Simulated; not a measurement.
# How long does r²SCAN take for LiSbP2O7?

The system is a periodic cell of composition LiSbP2O7. A run at the r²SCAN level (22 atoms, 5×3×4 k mesh) finished in 1.7 min, on 1 thread of an Intel Xeon 6975P-C (Granite Rapids). Every run below took under five minutes.

Cell: 22 atoms, space group P2_1, edges of 4.963, 9.002 and 7.548 Å, angles of 90°, 106.1° and 90°, 14.73 Å³ per atom. Single points with forces, stress, populations and field gradients, computed with an electronic-structure code. Settings: a 5×3×4 k mesh; no spin polarisation. Each run used 1 thread of an Intel Xeon 6975P-C (Granite Rapids).

| Method | Basis | Gap (eV) | Pressure (GPa) | Largest force (eV/Å) | Wall time |
| --- | --- | --- | --- | --- | --- |
| PBE | PAW, 420 eV | 4.01 | 0.5 | 0.159 | 56 s |
| r²SCAN | PAW, 500 eV | 4.40 | −4.0 | 0.665 | 1.7 min |

No ratio is drawn from the two times, since the runs differ in settings.

The r²SCAN run was launched with `dft run input.yaml --threads 1 --pin off --max-ram 2560MiB --backend cpu --events-out ev --progress --plain --runs-dir out`.

Times are wall-clock times, each measured once on a shared host, where other jobs can slow it. The times of the program are those of a development build of December 2026. Gaps are read on the k mesh, which can miss the band edges. Results belong to these settings; their convergence is not shown here.
